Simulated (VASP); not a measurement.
# SbCl3: results and run times by method

The system is SbCl3 in a periodic box. A run at the B3LYP-D3(BJ) level (4 atoms, 1×1×1 k mesh) took 7.5 min in VASP, with 1 MPI rank on an Intel Xeon Platinum 8259CL (Cascade Lake).

Cell: 4 atoms, edges of 11.000, 13.000 and 13.000 Å, angles of 90°. Single points with forces and stress, run with VASP 6.6.1. Settings: plane waves to 520 eV with PAW (Cl, Sb); a 1×1×1 k mesh; no spin polarisation. Each one ran with 1 MPI rank on an Intel Xeon Platinum 8259CL (Cascade Lake).

| Method | Gap (eV) | Largest force (eV/Å) | Wall time | Notes |
| --- | --- | --- | --- | --- |
| PBE | 4.75 | 0.639 | 3.0 min |  |
| B3LYP-D3(BJ) | 6.20 | 0.543 | 7.5 min | PRECFOCK = Fast |
| HSE06 | 5.86 | 0.062 | 8.4 min | PRECFOCK = Fast |

No ratio to PBE is drawn for B3LYP-D3(BJ) or HSE06, since the runs differ in settings. The gap is 1.45 eV wider with B3LYP-D3(BJ) than with PBE. The times of B3LYP-D3(BJ) and HSE06 include a first step with PBE, which took 2.0 min and 2.0 min.

Each step of the B3LYP-D3(BJ) run was launched with `mpirun -np 1 vasp_gam > vasp.out`.

Times are wall-clock times, each measured once on a shared host, where other jobs can slow it. Gaps lie between the cell's highest filled and lowest empty level on the k mesh. The results hold for the settings shown, and need not be converged.
